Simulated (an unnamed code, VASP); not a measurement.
# Timings for Al3Sb2N: PBE, HSE06 and more

The system is a crystal of composition Al3Sb2N. A run at the HSE06 level (6 atoms, 4×4×4 k mesh) took 38 s in the unnamed code, on one NVIDIA H100 GPU and 2 threads of an AMD EPYC 7R13 (Zen 3).

Cell: 6 atoms, space group Imm2, edges of 6.859 Å, angles of 147°, 58.5° and 133.2°, 21.17 Å³ per atom. Single points with forces, stress and bands on a path, run with the unnamed code. Settings: no spin polarisation.

| Method | Basis | k mesh | Gap (eV) | Pressure (GPa) | Largest force (eV/Å) | Wall time | Hardware |
| --- | --- | --- | --- | --- | --- | --- | --- |
| PBE | PAW, 420 eV | 8×8×8 | none | 1.6 | 0.205 | 21 s | 2 threads, AMD EPYC 7R13 (Zen 3) |
| r²SCAN | PAW, 500 eV | 8×8×8 | none | 0.0 | 0.005 | 31 s | 2 threads, AMD EPYC 7R13 (Zen 3) |
| HSE06 | PAW, 420 eV | 4×4×4 | none | −0.6 | 0.268 | 38 s | 1 × NVIDIA H100 + 2 threads, AMD EPYC 7R13 (Zen 3) |

No ratio to PBE is drawn for r²SCAN or HSE06, since the runs differ in hardware or settings.

The cell is the same as above. Single points with forces and stress, computed with VASP 6.6.1. Settings: no spin polarisation.

| Method | Basis | k mesh | Gap (eV) | Pressure (GPa) | Largest force (eV/Å) | Hardware | Notes |
| --- | --- | --- | --- | --- | --- | --- | --- |
| PBE | PAW (Al, N, Sb), 600 eV | 8×8×8 | none | 1.7 | 0.243 | 1 MPI rank, AMD EPYC (Zen 5) | also fields on a grid |
| r²SCAN | PAW (Al, N, Sb), 660 eV | 8×8×8 | none | 0.1 | 0.051 | 1 MPI rank, AMD EPYC (Zen 5) |  |
| HSE06 | PAW (Al, N, Sb), 520 eV | 4×4×4 | 0.15 | −1.0 | 0.203 | 1 MPI rank, Intel Xeon | also fields on a grid |

Starting cell: 6 atoms, space group Imm2, edges of 6.907 Å, angles of 147.3°, 58.5° and 133°, 21.55 Å³ per atom. Relaxation of cell and atoms, computed with the unnamed code. Further output: fields on a grid. Settings: plane waves to 500 eV with PAW; an 8×8×8 k mesh; no spin polarisation. r²SCAN took 2.2 min on 2 threads of an AMD EPYC 7R13 (Zen 3). Result: relaxed volume 21.17 Å³/atom, no gap.

The r²SCAN (unnamed code, relaxation) run was launched with `dft run input.yaml --threads 2 --pin off --max-ram 29491MiB --backend cpu --events-out ev --progress --plain --runs-dir out`.

Times are wall-clock times, each measured once on a host shared with other jobs, which makes it rough. Other jobs may have used the GPU too. The unnamed code was a development build of December 2026, and later builds may differ in speed. Gaps are read on the k mesh, which can miss the band edges. The 4×4×4 mesh is coarse, and a denser one would cost more. Results belong to these settings; their convergence is not shown here.
